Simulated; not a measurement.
# Timings for C6H3BrF2: HF and r²SCAN

C6H3BrF2 (SMILES C#CC1(Br)CC(F)=C1F) has 12 atoms, and is taken here as neutral and with spin multiplicity 1. A run at the r²SCAN-D4/def2-SVP level (159 basis functions) finished in 2.5 s, on 4 threads of an Arm Neoverse V2. Every run below took under ten seconds.

Neighbour distances: C–Br 1.99 Å, C–F 1.33 Å, C–C 1.20 to 1.56 Å, C–H 1.05 to 1.09 Å. Single points, computed with an electronic-structure code. Hardware for each run: 4 threads of an Arm Neoverse V2.
- r²SCAN-D4 (def2-SVP, 159 functions; no search from other starts): 2.5 s; energy −3003.27825 hartree
- HF (STO-3G, 61 functions): 0.30 s; energy −2966.77054 hartree

No cost ratio is given, since the runs differ in settings.

The r²SCAN-D4/def2-SVP run was launched with `dft run input.yaml --threads 4 --pin off --max-ram 7830MiB --events-out events.jsonl --progress --plain --runs-dir runs`.

Times are wall-clock times, each measured once on a shared host, where other jobs can slow it. The times of the program are those of a development build of December 2026. Unless noted, its times include a search for a lower state from other starts. Results belong to these settings; their convergence is not shown here.
